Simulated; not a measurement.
# AlBN2 at 4 levels of theory: results, times and hardware

The system is a crystal of composition AlBN2. A run at the HSE06 level (8 atoms, 6×6×6 k mesh) took 98 s, on 4 threads of an Arm Neoverse V1. Every run below took under five minutes.

Cell: 8 atoms, space group I-42d, edges of 4.796 Å, angles of 129.7°, 129.7° and 73.9°, 7.96 Å³ per atom. Single points with forces, stress and bands on a path, run with an electronic-structure code. Settings: no spin polarisation. Hardware for each run: 4 threads of an Arm Neoverse V1.

| Method | Basis | k mesh | Gap (eV) | Pressure (GPa) | Largest force (eV/Å) | Wall time | Notes |
| --- | --- | --- | --- | --- | --- | --- | --- |
| PBE | PAW, 420 eV | 8×8×8 | 2.94 | 4.7 | 0.251 | 5.5 s | also fields on a grid |
| r²SCAN | PAW, 500 eV | 8×8×8 | 3.49 | 0.0 | 0.000 | 7.1 s |  |
| HSE06 | PAW, 420 eV | 6×6×6 | 4.17 | −2.3 | 0.155 | 98 s | also fields on a grid |
| PBE0 | PAW, 420 eV | 6×6×6 | 4.91 | −2.3 | 0.142 | 95 s |  |

No ratio to PBE is drawn for r²SCAN, HSE06 or PBE0, since the runs differ in settings.

Starting cell: 8 atoms, space group I-42d, edges of 4.816 Å, angles of 129.6°, 129.6° and 74.1°, 8.09 Å³ per atom. Relaxation of cell and atoms, run with an electronic-structure code. Settings: plane waves to 500 eV with PAW; an 8×8×8 k mesh; no spin polarisation. r²SCAN took 26 s on 4 threads of an Arm Neoverse V1. Result: relaxed volume 7.96 Å³/atom, gap 3.49 eV.

The HSE06 run was launched with `dft run input.yaml --threads 4 --pin off --max-ram 6451MiB --backend cpu --events-out ev --progress --plain --runs-dir out`.

Each time is the wall time of a single run on a host shared with other jobs, which makes it rough. The times of the program are those of a development build of December 2026. Gaps are read on the k mesh, which can miss the band edges. Results belong to these settings; their convergence is not shown here.
